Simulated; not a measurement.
Timings for CH2GeTeZn: HF and r²SCAN

CH2GeTeZn has 6 atoms, and is taken here as neutral and with spin multiplicity 1. A run at the r²SCAN-D4/def2-SVP level (113 basis functions) finished in 5.7 s, on 2 threads of an Intel Xeon at 2.5 GHz (Skylake/Cascade Lake). Every run below took under a minute.

Neighbour distances include: Ge–Te 2.50 Å, Zn–Te 3.03 Å, C–Te 2.17 Å, Ge–C 1.97 Å. Single points, run with an electronic-structure code. Each one ran with 2 threads of an Intel Xeon at 2.5 GHz (Skylake/Cascade Lake).

Method     Basis                     Energy (hartree)  Wall time  Notes
r²SCAN-D4  def2-SVP (113 functions)  −4163.21860       5.7 s      no search from other starts; core potential
HF         STO-3G (70 functions)     −10394.62371      49 s

No ratio is drawn from the two times, since the runs differ in settings.

The r²SCAN-D4/def2-SVP run was launched with:
    dft run input.yaml --threads 2 --pin off --max-ram 4350MiB --events-out events.jsonl --progress --plain --runs-dir runs

Times are wall-clock times, each measured once on a shared host, where other jobs can slow it. The program was a development build of December 2026, and later builds may differ in speed. Unless noted, its times include a search for a lower state from other starts. The results hold for the settings shown, and need not be converged.
